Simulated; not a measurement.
# How long does B3LYP take for BSiNH7F?

BSiNH7F has 11 atoms, and is taken here as neutral and with spin multiplicity 1. A geometry optimisation at the B3LYP/6-31G* level (78 basis functions) took 61 s, on 1 thread of an AMD EPYC 7R43 (Zen 3). Every run below took under five minutes.

Neighbour distances at the start include: Si–N 1.75 Å, B–F 1.33 Å, Si–H 1.49 to 1.50 Å, N–H 1.02 to 1.04 Å. No bond of normal length joins BH2F and SiNH5, which come within 2.13 Å. Geometry optimisation, run with an electronic-structure code. Settings: 6-31G* (78 functions). B3LYP took 61 s on 1 thread of an AMD EPYC 7R43 (Zen 3). Result: energy −473.21469 hartree, dipole 5.21 D.

Neighbour distances at the start include: Si–N 1.78 Å, B–F 1.34 Å, Si–H 1.51 to 1.52 Å, N–H 1.03 to 1.04 Å. No bond of normal length joins BH2F and SiNH5, which come within 2.12 Å. Geometry optimisation, computed with an electronic-structure code. Settings: cc-pVDZ (95 functions). PBE-D4 took 21 s on 2 threads of an Arm Neoverse V2. Result: energy −472.84359 hartree, dipole 4.93 D.

The B3LYP/6-31G* run was launched with `dft run input.yaml --threads 1 --pin off --max-ram 2048MiB --backend cpu --events-out ev --progress --plain --runs-dir out`.

Each time is the wall time of a single run on a host shared with other jobs, which makes it rough. The program was a development build of December 2026, and later builds may differ in speed. Unless noted, its times include a search for a lower state from other starts. The results hold for the settings shown, and need not be converged.
